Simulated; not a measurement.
# How long does PBE0 take for ReSe2?

ReSe2 has 3 atoms, and is taken here as neutral and with spin multiplicity 2. A run at the PBE0-D4/def2-TZVP level (136 basis functions) needed 8.0 s, on 4 threads of an Arm Neoverse V2, building on an earlier run. Every run below took under a minute.

Neighbour distances: Re–Se 2.34 to 2.40 Å, Se–Se 2.37 Å. Single points, run with an electronic-structure code. Settings: def2-TZVP (136 functions); unrestricted; no search from other starts; core potential; started from an earlier run. Hardware for each run: 4 threads of an Arm Neoverse V2.

| Method | Energy (hartree) | Wall time |
| --- | --- | --- |
| LDA | −4874.39251 | 5.5 s |
| BLYP-D4 | −4881.42442 | 9.5 s |
| r²SCAN-D4 | −4881.36132 | 17 s |
| PBE0-D4 | −4880.76393 | 8.0 s |

No ratio to LDA is drawn for r²SCAN-D4 or PBE0-D4, because of a start from an earlier run. ⟨S²⟩ of the unrestricted determinant reaches 2.04, against 0.75 for a pure spin state.

The PBE0-D4 run was launched with `dft run in.yaml --threads 4 --pin off --events-out ev --progress --plain --max-ram 3916MiB`.

Each time is the wall time of a single run on a shared host, where other jobs can slow it. The times of the program are those of a development build of December 2026. The results hold for the settings shown, and need not be converged.
